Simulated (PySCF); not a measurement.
# What CAM-B3LYP and PBE0 cost for C7H11NOSi

C7H11NOSi (SMILES c1ccn(C2CO[SiH2]C2)c1) has 21 atoms, and is taken here as neutral and with spin multiplicity 1. An NMR calculation at the PBE0/pcSseg-1 level (232 basis functions) needed 37 s in PySCF, on 1 thread of an Arm Neoverse V2.

Neighbour distances include: Si–O 1.69 Å, Si–C 1.89 Å, C–O 1.41 Å, C–N 1.37 to 1.45 Å. NMR calculations, computed with PySCF 2.14.0 (with in-house routines). Settings: pcSseg-1 (232 functions); density fitting. Each one ran with 1 thread of an Arm Neoverse V2.

| Method | Mean C shielding (ppm) | Mean H shielding (ppm) | HOMO–LUMO gap (eV) | Wall time | Notes |
| --- | --- | --- | --- | --- | --- |
| CAM-B3LYP | 90.7 | 26.77 | 8.79 | 50 s |  |
| PBE0 | 95.2 | 26.47 | 6.75 | 37 s | continuum solvent, water |

No cost ratio is given, since the runs differ in settings.

Times are wall-clock times, each measured once on a shared host, where other jobs can slow it. Results belong to these settings; their convergence is not shown here.
